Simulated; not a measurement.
# What r²SCAN and CCSD(T) cost for C5H7FS2

C5H7FS2 (SMILES CSC1=C(F)CCS1) has 15 atoms, and is taken here as neutral and with spin multiplicity 1. A run at the CCSD(T)/def2-SVP level (155 basis functions) finished in 46 s, on 4 threads of an Arm Neoverse V1. Every run below took under a minute.

Neighbour distances: C–S 1.75 to 1.85 Å, C–F 1.34 Å, C–C 1.35 to 1.53 Å, C–H 1.10 to 1.11 Å. Single points, run with an electronic-structure code. Hardware for each run: 4 threads of an Arm Neoverse V1.
- MP2 (def2-TZVPP, 368 functions; 16 frozen orbitals): 14 s; energy −1089.43767 hartree, correlation energy −1.42163 hartree
- CCSD(T) (def2-SVP, 155 functions; 16 frozen orbitals): 46 s; energy −1088.63067 hartree, correlation energy −1.23541 hartree

No ratio is drawn from the two times, since the runs differ in settings.

Another geometry was used too. Neighbour distances: C–S 1.75 to 1.84 Å, C–F 1.35 Å, C–C 1.33 to 1.52 Å, C–H 1.08 to 1.10 Å. Single point, computed with an electronic-structure code. Settings: def2-SVP (155 functions); no search from other starts. r²SCAN-D4 took 2.4 s on 4 threads of an Arm Neoverse V1. Result: energy −1090.26230 hartree.

The CCSD(T)/def2-SVP run was launched with `dft run input.yaml --threads 4 --pin off --max-ram 7830MiB --events-out events.jsonl --progress --plain --runs-dir runs`.

Each time is the wall time of a single run on a shared host, where other jobs can slow it. The times of the program are those of a development build of December 2026. Unless noted, its times include a search for a lower state from other starts. Results belong to these settings; their convergence is not shown here.
